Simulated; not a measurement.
CH2O2Te: results and run times by method

CH2O2Te (SMILES O=C(O)[TeH]) has 6 atoms, and is taken here as neutral and with spin multiplicity 1. A run at the CCSD(T)/def2-TZVPP level (171 basis functions) finished in 38 s, on 2 threads of an Intel Xeon 6975P-C (Granite Rapids). Every run below took under a minute.

Neighbour distances: C–Te 2.13 Å, C–O 1.19 to 1.34 Å, Te–H 1.65 Å, O–H 0.97 Å. Single points, computed with an electronic-structure code. Settings: core potential. Each run used 2 threads of an Intel Xeon 6975P-C (Granite Rapids).

Method      Basis                        Energy (hartree)  Correlation energy (hartree)  HOMO–LUMO gap (eV)  Dipole (D)  Wall time  Notes
LDA         def2-TZVPP (171 functions)   −456.06827        –                             3.89                –           0.65 s
BLYP-D4     def2-TZVPP (171 functions)   −457.80083        –                             3.82                –           1.0 s
B97M-V      def2-TZVPP (171 functions)   −457.81306        –                             4.30                –           3.1 s
r²SCAN-D4   def2-TZVPP (171 functions)   −457.88302        –                             4.34                1.19        2.2 s      also forces
HF          def2-mTZVP (109 functions)   −455.81526        –                             –                   1.36        1.6 s      also forces
HSE06-D4    def2-TZVPP (171 functions)   −457.66859        –                             5.00                –           1.5 s
PBE0-D4     def2-TZVPP (171 functions)   −457.67890        –                             5.77                –           1.4 s
r²SCAN0-D4  def2-TZVPP (171 functions)   −457.82008        –                             6.04                –           2.1 s
PBE-QIDH    def2-TZVPP (171 functions)   −457.48010        –                             –                   –           2.8 s      7 frozen orbitals
MP2         def2-mTZVPP (113 functions)  −456.53179        −0.70921                      –                   –           1.4 s      7 frozen orbitals
RPA@PBE     def2-TZVPP (171 functions)   −457.32780        −1.54279                      –                   –           4.8 s      7 frozen orbitals
CCSD(T)     def2-TZVPP (171 functions)   −456.94908        −1.10776                      –                   –           38 s       7 frozen orbitals

On like hardware and at like settings, PBE-QIDH/def2-TZVPP took about 2.8 times as long as BLYP-D4/def2-TZVPP, RPA@PBE/def2-TZVPP about 4.8 times and CCSD(T)/def2-TZVPP about 38 times. No ratio to BLYP-D4/def2-TZVPP is drawn for r²SCAN-D4/def2-TZVPP or MP2/def2-mTZVPP, since the runs differ in settings.

The CCSD(T)/def2-TZVPP run was launched with:
    dft run in.yaml --threads 2 --pin off --events-out ev --progress --plain --max-ram 4352MiB

Each time is the wall time of a single run on a host shared with other jobs, which makes it rough. The program was a development build of December 2026, and later builds may differ in speed. Unless noted, its times include a search for a lower state from other starts. Results belong to these settings; their convergence is not shown here.
